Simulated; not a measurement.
# The cost of calculations on C6H8OS

C6H8OS (SMILES CC1C=CC(=O)C1S) has 16 atoms, and is taken here as neutral and with spin multiplicity 3, which need not be its ground state. A run at the PBE0/def2-SVPD level (234 basis functions) took 18 s, on 4 threads of an Arm Neoverse V1. Every run below took under a minute.

Neighbour distances include: C–S 1.81 Å, C–O 1.20 Å, C–C 1.34 to 1.54 Å, S–H 1.35 Å. Single point, computed with an electronic-structure code. Settings: def2-SVPD (234 functions); unrestricted. PBE0 took 18 s on 4 threads of an Arm Neoverse V1. Result: energy −705.91057 hartree.

Another geometry was used too. Neighbour distances include: C–S 1.83 Å, C–O 1.20 Å, C–C 1.33 to 1.54 Å, S–H 1.33 Å. Single point, computed with an electronic-structure code. Settings: def2-SVP (156 functions); unrestricted; no search from other starts. r²SCAN-D4 took 5.7 s on 4 threads of an Arm Neoverse V1. Result: energy −706.18737 hartree.

The PBE0/def2-SVPD run was launched with `dft run input.yaml --threads 4 --pin off --max-ram 7830MiB --events-out events.jsonl --progress --plain --runs-dir runs`.

Each time is the wall time of a single run on a shared host, where other jobs can slow it. The program was a development build of December 2026, and later builds may differ in speed. Unless noted, its times include a search for a lower state from other starts. The results hold for the settings shown, and need not be converged.
